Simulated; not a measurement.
# The cost of calculations on GaPHS

GaPHS has 4 atoms, and is taken here as neutral and with spin multiplicity 4, which need not be its ground state. A run at the CCSD(T)/cc-pVDZ level (68 basis functions) took 74 s, on 1 thread of an Arm Neoverse N1.

Neighbour distances: Ga–S 2.18 Å, Ga–P 2.14 Å, S–H 1.35 Å. Single points, computed with an electronic-structure code. Settings: cc-pVDZ (68 functions); unrestricted. Each one ran with 1 thread of an Arm Neoverse N1.

| Method | Energy (hartree) | Correlation energy (hartree) | Wall time | Notes |
| --- | --- | --- | --- | --- |
| PBE | −2664.24491 | – | 19 s |  |
| r²SCAN | −2664.80049 | – | 45 s |  |
| HF | −2662.00580 | – | 17 s |  |
| B3LYP | −2664.94564 | – | 25 s |  |
| PBE0 | −2664.34655 | – | 25 s |  |
| ωB97M-V | −2664.71413 | – | 59 s |  |
| B2PLYP | −2664.17125 | – | 22 s | 24 frozen orbitals |
| RPA@PBE | −2662.42902 | −0.47573 | 37 s | 24 frozen orbitals |
| CCSD(T) | −2662.30410 | −0.29831 | 74 s | 24 frozen orbitals |

No ratio to PBE is drawn for the higher levels, because of searches for a lower state.

The CCSD(T) run was launched with `dft run in.yaml --threads 1 --pin off --events-out ev --progress --plain --max-ram 2393MiB`.

Each time is the wall time of a single run on a host shared with other jobs, which makes it rough. The program was a development build of December 2026, and later builds may differ in speed. Unless noted, its times include a search for a lower state from other starts. Results belong to these settings; their convergence is not shown here.
